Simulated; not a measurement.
# SiC at 3 levels of theory: results, times and hardware

The system is a periodic cell of composition SiC. A run at the HSE06 level (216 atoms, 1×1×1 shifted k mesh) finished in 5.2 min, on one NVIDIA GB300 GPU and 8 threads of an Arm Neoverse V2.

Cell: 216 atoms, space group F-43m, edges of 13.071 Å, angles of 90°, 10.34 Å³ per atom. Single points with forces, populations and analysis of states, computed with an electronic-structure code. Settings: a 1×1×1 shifted k mesh; no spin polarisation; symmetry off. Hardware for each run: one NVIDIA GB300 GPU and 8 threads of an Arm Neoverse V2.

| Method | Basis | Gap (eV) | Largest force (eV/Å) | Wall time | Notes |
| --- | --- | --- | --- | --- | --- |
| PBEsol | PAW, 420 eV | 1.82 | 0.008 | 76 s | also stress |
| r²SCAN | PAW, 500 eV | 2.30 | 0.008 | 76 s |  |
| HSE06 | PAW, 420 eV | 2.83 | 0.008 | 5.2 min |  |

No ratio to PBEsol is drawn for r²SCAN or HSE06, since the runs differ in settings. From PBEsol to HSE06 the gap goes from 1.82 to 2.83 eV.

The HSE06 run was launched with `dft run in.yaml --threads 8 --pin off --max-ram 118750MiB --runs-dir r --events-out ev --progress --plain --backend cuda --devices 0,`.

Times are wall-clock times, each measured once on a shared host, where other jobs can slow it. Other jobs may have used the GPU too. The program was a development build of December 2026, and later builds may differ in speed. Gaps are read on the k mesh, which can miss the band edges. Results belong to these settings; their convergence is not shown here.
